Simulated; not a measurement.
The cost of calculations on C5H4BrN

C5H4BrN (SMILES C=C1N=CC=C1Br) has 11 atoms, and is taken here as neutral and with spin multiplicity 1. A run at the CCSD(T)/def2-SVP level (136 basis functions) took 36 s, on 2 threads of an Intel Xeon at 2.7 GHz. Every run below took under a minute.

Neighbour distances: C–Br 1.87 Å, C–N 1.30 to 1.41 Å, C–C 1.35 to 1.48 Å, C–H 1.09 to 1.10 Å. Single points, computed with an electronic-structure code. Each one ran with 2 threads of an Intel Xeon at 2.7 GHz.

Method   Basis                       Energy (hartree)  Correlation energy (hartree)  Wall time  Notes
MP2      def2-TZVPP (290 functions)  −2819.82083       −1.25530                      16 s       15 frozen orbitals
CCSD(T)  def2-SVP (136 functions)    −2819.08740       −1.11344                      36 s       15 frozen orbitals

No cost ratio is given, since the runs differ in settings.

Another geometry was used too. Neighbour distances: C–Br 1.87 Å, C–N 1.29 to 1.39 Å, C–C 1.33 to 1.47 Å, C–H 1.07 to 1.08 Å. Single point, computed with an electronic-structure code. Settings: def2-SVP (136 functions); no search from other starts. r²SCAN-D4 took 3.6 s on 2 threads of an Intel Xeon at 2.7 GHz. Result: energy −2821.14882 hartree.

The CCSD(T)/def2-SVP run was launched with:
    dft run input.yaml --threads 2 --pin off --max-ram 5220MiB --events-out events.jsonl --progress --plain --runs-dir runs

Times are wall-clock times, each measured once on a shared host, where other jobs can slow it. The program was a development build of December 2026, and later builds may differ in speed. Unless noted, its times include a search for a lower state from other starts. The results hold for the settings shown, and need not be converged.
